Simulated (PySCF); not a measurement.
# The cost of calculations on CH2ErO

CH2ErO has 5 atoms, and is taken here with a charge of +3 and with spin multiplicity 1. A run at the CAM-B3LYP level (71 basis functions) needed 2.7 s in PySCF, on 2 threads of an Arm Neoverse V1, building on an earlier run. Every run below took under ten seconds.

Neighbour distances: Er–O 2.04 Å, Er–C 3.31 Å, C–O 1.27 Å, C–H 1.11 Å. Single points with forces, computed with PySCF 2.14.0. Settings: Er lcecp-1-SVP with ECP57, O def2-SVP, C def2-SVP, H def2-SVP (71 functions); density fitting; 11 f electrons in the core, outside the multiplicity; started from an earlier run. Each one ran with 2 threads of an Arm Neoverse V1.
- PBE: 2.4 s; energy −151.21666 hartree, HOMO–LUMO gap 3.38 eV
- CAM-B3LYP: 2.7 s; energy −151.26545 hartree, HOMO–LUMO gap 8.19 eV

No cost ratio is given, because of a start from an earlier run.

The CAM-B3LYP run was launched with `OMP_NUM_THREADS=2 python run.py`.

Each time is the wall time of a single run on a shared host, where other jobs can slow it. Results belong to these settings; their convergence is not shown here.
